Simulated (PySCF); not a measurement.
# Timings for CH3CuF3Si: ωB97X and PBE0

CH3CuF3Si has 9 atoms, and is taken here with a charge of +1 and with spin multiplicity 1. An NMR calculation at the PBE0/pcSseg-1 level (152 basis functions) took 14 s in PySCF, on 1 thread of an Arm Neoverse V1.

Neighbour distances: Cu–F 1.97 Å, Si–F 1.59 to 1.69 Å, Si–C 1.81 Å, C–H 1.10 Å. NMR calculation, run with PySCF 2.14.0 (with in-house routines). Settings: pcSseg-1 (152 functions); density fitting. PBE0 took 14 s on 1 thread of an Arm Neoverse V1. Result: mean C shielding 194.1 ppm, mean H shielding 30.06 ppm, HOMO–LUMO gap 5.65 eV.

The geometry is the same as above. Single point with fields on a grid, run with PySCF 2.14.0 (with in-house routines). Settings: def2-TZVP (224 functions); density fitting. ωB97X-D3(BJ) took 22 s on 1 thread of an Arm Neoverse V1. Result: energy −2269.59395 hartree, HOMO–LUMO gap 10.50 eV.

Each time is the wall time of a single run on a host shared with other jobs, which makes it rough. Results belong to these settings; their convergence is not shown here.
